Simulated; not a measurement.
# How long does HSE06 take for Ti18CH4O37?

The system is a slab of composition Ti18CH4O37. A run at the HSE06-D3(BJ) level (60 atoms, 3×2×1 k mesh) finished in 39 s, on one NVIDIA H100 GPU and 4 threads of an AMD EPYC 7R13 (Zen 3). Every run below took under a minute.

Cell: 60 atoms, edges of 6.497, 8.877 and 24.527 Å, angles of 90°. Single points, computed with an electronic-structure code. Settings: a 3×2×1 k mesh; no spin polarisation. Each one ran with one NVIDIA H100 GPU and 4 threads of an AMD EPYC 7R13 (Zen 3).

| Method | Basis | Gap (eV) | Largest force (eV/Å) | Wall time | Notes |
| --- | --- | --- | --- | --- | --- |
| PBE-D3(BJ) | PAW, 420 eV | 1.41 | 2.661 | 5.2 s | also forces |
| r²SCAN+rVV10 | PAW, 500 eV | 1.65 | 2.903 | 14 s | also forces |
| HSE06-D3(BJ) | PAW, 420 eV | 2.68 | – | 39 s |  |

No ratio to PBE-D3(BJ) is drawn for r²SCAN+rVV10 or HSE06-D3(BJ), since the runs differ in settings. The gap is 1.27 eV wider with HSE06-D3(BJ) than with PBE-D3(BJ). The forces show that the atoms are well away from equilibrium.

Times are wall-clock times, each measured once on a shared host, where other jobs can slow it. Other jobs may have used the GPU too. The times of the program are those of a development build of December 2026. Gaps lie between the cell's highest filled and lowest empty level on the k mesh. The results hold for the settings shown, and need not be converged.
